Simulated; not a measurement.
# The cost of calculations on C2H10AlNSi

C2H10AlNSi has 15 atoms, and is taken here as neutral and with spin multiplicity 1. A run at the CCSD(T)/def2-TZVPP level (317 basis functions) finished in 4.5 min, on 4 threads of an AMD EPYC 9R45 (Zen 5). Every run below took under five minutes.

Neighbour distances include: Al–Si 2.45 Å, Al–N 2.01 Å, Al–C 1.96 Å, C–N 1.52 Å. Single points, run with an electronic-structure code. Each one ran with 4 threads of an AMD EPYC 9R45 (Zen 5).

| Method | Basis | Energy (hartree) | Correlation energy (hartree) | HOMO–LUMO gap (eV) | Dipole (D) | Wall time | Notes |
| --- | --- | --- | --- | --- | --- | --- | --- |
| BLYP-D4 | def2-TZVPP (317 functions) | −668.92217 | – | 4.60 | – | 1.3 s |  |
| revPBE-D4 | def2-TZVPP (317 functions) | −668.85196 | – | 4.66 | – | 1.3 s |  |
| B97M-V | def2-TZVPP (317 functions) | −668.83804 | – | 5.00 | – | 4.4 s |  |
| r²SCAN-D4 | def2-TZVPP (317 functions) | −668.84325 | – | 5.18 | 3.73 | 2.6 s | also forces |
| HSE06-D4 | def2-TZVPP (317 functions) | −668.56244 | – | 5.81 | – | 2.1 s |  |
| PBE0-D4 | def2-TZVPP (317 functions) | −668.58425 | – | 6.57 | – | 1.9 s |  |
| ωB97X-V | def2-TZVPP (317 functions) | −668.85306 | – | 10.76 | – | 4.5 s |  |
| PBE-QIDH | def2-TZVPP (317 functions) | −668.38239 | – | – | – | 3.4 s | 13 frozen orbitals |
| MP2 | def2-QZVPP (611 functions) | −667.78411 | −0.83420 | – | – | 16 s | 13 frozen orbitals |
| RPA@PBE | def2-TZVPP (317 functions) | −668.24187 | −1.37318 | – | – | 3.2 s | 13 frozen orbitals |
| CCSD(T) | def2-TZVPP (317 functions) | −667.80707 | −0.87953 | – | – | 4.5 min | 13 frozen orbitals |

On like hardware and at like settings, PBE-QIDH/def2-TZVPP took about 2.6 times as long as BLYP-D4/def2-TZVPP, RPA@PBE/def2-TZVPP about 2.5 times and CCSD(T)/def2-TZVPP about 210 times. No ratio to BLYP-D4/def2-TZVPP is drawn for r²SCAN-D4/def2-TZVPP or MP2/def2-QZVPP, since the runs differ in settings.

The CCSD(T)/def2-TZVPP run was launched with `dft run in.yaml --threads 4 --pin off --events-out ev --progress --plain --max-ram 10444MiB`.

Each time is the wall time of a single run on a host shared with other jobs, which makes it rough. The times of the program are those of a development build of December 2026. Unless noted, its times include a search for a lower state from other starts. The results hold for the settings shown, and need not be converged.
